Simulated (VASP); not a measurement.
# The cost of calculations on CmN

The system is a periodic cell of composition CmN. A run at the r²SCAN level (2 atoms, 5×5×5 k mesh) took 24 min in VASP, with 1 MPI rank on an AMD EPYC (Zen 3).

Cell: 2 atoms, edges of 3.564 Å, angles of 60°, 16.00 Å³ per atom. Single point with forces, stress, populations and fields on a grid, computed with VASP 6.6.1. Settings: plane waves to 800 eV with PAW (Cm, N); a 5×5×5 k mesh; spin-polarised; symmetry off. r²SCAN took 24 min with 1 MPI rank on an AMD EPYC (Zen 3). Result: no gap, pressure −1.2 GPa, largest force 0.119 eV/Å, net moment 6.97 μB.

The time of r²SCAN includes a first step with PBE, which took 5.5 min.

Cell: 2 atoms, edges of 3.564 Å, angles of 60°, 16.00 Å³ per atom. Its atoms' positions may differ from those above. Single point with forces, stress, populations and fields on a grid, computed with VASP 6.6.1. Settings: plane waves to 600 eV with PAW (Cm, N); a 2×2×2 k mesh; spin-polarised. PBE+U (U = 4 eV on Cm) took 16 s with 1 MPI rank on an Intel Xeon Platinum 8488C (Sapphire Rapids). Result: no gap, pressure −8.7 GPa, largest force 0.027 eV/Å, net moment 6.27 μB.

Each step of the r²SCAN run was launched with `mpirun -np 1 vasp_std > vasp.out`.

Times are wall-clock times, each measured once on a shared host, where other jobs can slow it. The 2×2×2 mesh is coarse, and a denser one would cost more. Some runs may not have reached the lowest state. Results belong to these settings; their convergence is not shown here.
